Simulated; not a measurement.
# Si2NH8F: results and run times by method

Si2NH8F has 12 atoms, and is taken here as neutral and with spin multiplicity 1. A geometry optimisation at the B3LYP-D4/6-31G* level (84 basis functions) needed 30 s, on 2 threads of an Arm Neoverse V1.

Neighbour distances at the start: Si–N 1.75 to 1.80 Å, Si–H 1.47 to 1.49 Å, F–H 0.93 Å, N–H 1.02 Å. No bond of normal length joins Si2NH7 and HF, which come within 2.25 Å. Geometry optimisation, run with an electronic-structure code. Settings: 6-31G* (84 functions). B3LYP-D4 took 30 s on 2 threads of an Arm Neoverse V1. Result: energy −738.43144 hartree, dipole 3.18 D.

Neighbour distances at the start: Si–N 1.74 to 1.79 Å, Si–H 1.47 to 1.48 Å, F–H 0.92 Å, N–H 1.00 Å. No bond of normal length joins Si2NH7 and HF, which come within 2.25 Å. Geometry optimisation, run with an electronic-structure code. Settings: 6-31G* (84 functions). HF took 30 s on 1 thread of an Arm Neoverse V2. Result: energy −736.40142 hartree, dipole 3.22 D.

The B3LYP-D4 run was launched with `dft run input.yaml --threads 2 --pin off --max-ram 3072MiB --backend cpu --events-out ev --progress --plain --runs-dir out`.

Times are wall-clock times, each measured once on a shared host, where other jobs can slow it. The program was a development build of December 2026, and later builds may differ in speed. Unless noted, its times include a search for a lower state from other starts. Results belong to these settings; their convergence is not shown here.
